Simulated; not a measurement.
# How long does PBE0 take for CH4CoO?

CH4CoO has 7 atoms, and is taken here with a charge of +1 and with spin multiplicity 3, which need not be its ground state. A run at the PBE0-D4/def2-SVP level (79 basis functions) took 9.2 s, on 4 threads of an Intel Xeon Platinum 8175M (Skylake).

Neighbour distances: Co–O 1.94 Å, C–O 1.45 Å, O–H 0.96 Å, C–H 1.09 Å. Single points, run with an electronic-structure code. Settings: unrestricted. Hardware for each run: 4 threads of an Intel Xeon Platinum 8175M (Skylake).

| Method | Basis | Energy (hartree) | Wall time | Notes |
| --- | --- | --- | --- | --- |
| LDA | def2-TZVPP | −1494.77939 | 12 s |  |
| PBE-D4 | def2-TZVPP | −1497.91096 | 26 s |  |
| r²SCAN-D4 | def2-TZVPP | −1498.20689 | 24 s |  |
| B3LYP-D4 | def2-TZVPP | −1498.34124 | 25 s |  |
| PBE0-D4 | def2-SVP (79 functions) | −1497.59041 | 9.2 s |  |
| ωB97M-V | def2-TZVPP | −1498.16485 | 58 s |  |
| B2PLYP | def2-TZVPP | −1498.02875 | 3.4 min | 7 frozen orbitals |

No ratio to PBE-D4/def2-TZVPP is drawn for the higher levels, because of different settings or searches for a lower state. ⟨S²⟩ of the unrestricted determinant reaches 2.15, against 2.00 for a pure spin state.

The PBE0-D4/def2-SVP run was launched with `dft run input.yaml --threads 4 --pin off --max-ram 10240MiB --backend cpu --events-out ev --progress --plain --runs-dir out`.

Times are wall-clock times, each measured once on a host shared with other jobs, which makes it rough. The times of the program are those of a development build of December 2026. Unless noted, its times include a search for a lower state from other starts. Results belong to these settings; their convergence is not shown here.
